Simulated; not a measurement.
What HF and r²SCAN cost for C4H6OSSi

C4H6OSSi (SMILES OC1=C[SiH2]C(S)=C1) has 13 atoms, and is taken here as neutral and with spin multiplicity 1. A run at the r²SCAN-D4/def2-SVP level (136 basis functions) took 10 s, on 2 threads of an Intel Xeon at 2.5 GHz (Skylake/Cascade Lake).

Neighbour distances include: C–S 1.74 Å, Si–C 1.86 to 1.91 Å, C–O 1.36 Å, C–C 1.34 to 1.46 Å. Single points, run with an electronic-structure code. Each run used 2 threads of an Intel Xeon at 2.5 GHz (Skylake/Cascade Lake).

Method     Basis                     Energy (hartree)  HOMO–LUMO gap (eV)  Wall time  Notes
r²SCAN-D4  def2-SVP (136 functions)  −918.34009        2.95                10 s       no search from other starts
HF         STO-3G (49 functions)     −905.68351        –                   3.3 s

No cost ratio is given, since the runs differ in settings. A busy host probably lengthened the run of HF/STO-3G.

The r²SCAN-D4/def2-SVP run was launched with:
    dft run input.yaml --threads 2 --pin off --max-ram 5220MiB --events-out events.jsonl --progress --plain --runs-dir runs

Times are wall-clock times, each measured once on a host shared with other jobs, which makes it rough. The program was a development build of December 2026, and later builds may differ in speed. Unless noted, its times include a search for a lower state from other starts. The results hold for the settings shown, and need not be converged.
